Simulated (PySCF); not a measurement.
# How long does PBE0 take for C5H5FO?

C5H5FO (SMILES Cc1ccoc1F) has 12 atoms, and is taken here as neutral and with spin multiplicity 1. A run at the PBE0/def2-SVP level (123 basis functions) needed 4.3 s in PySCF, on 1 thread of an Arm Neoverse V2. Every run below took under a minute.

Neighbour distances: C–F 1.33 Å, C–O 1.34 to 1.35 Å, C–C 1.36 to 1.49 Å, C–H 1.07 to 1.09 Å. Single point, computed with PySCF 2.14.0 (with in-house routines). Settings: def2-SVP (123 functions); density fitting; continuum solvent, water. PBE0 took 4.3 s on 1 thread of an Arm Neoverse V2. Result: energy −367.90605 hartree, HOMO–LUMO gap 6.97 eV, dipole 2.24 D.

The geometry is the same as above. NMR calculation with field gradients, run with PySCF 2.14.0 (with in-house routines). Settings: pcSseg-1 (144 functions); density fitting; continuum solvent, water. KT3 took 10 s on 1 thread of an Arm Neoverse V2. Result: mean C shielding 86.2 ppm, mean H shielding 27.67 ppm, HOMO–LUMO gap 4.88 eV.

Each time is the wall time of a single run on a shared host, where other jobs can slow it. The results hold for the settings shown, and need not be converged.
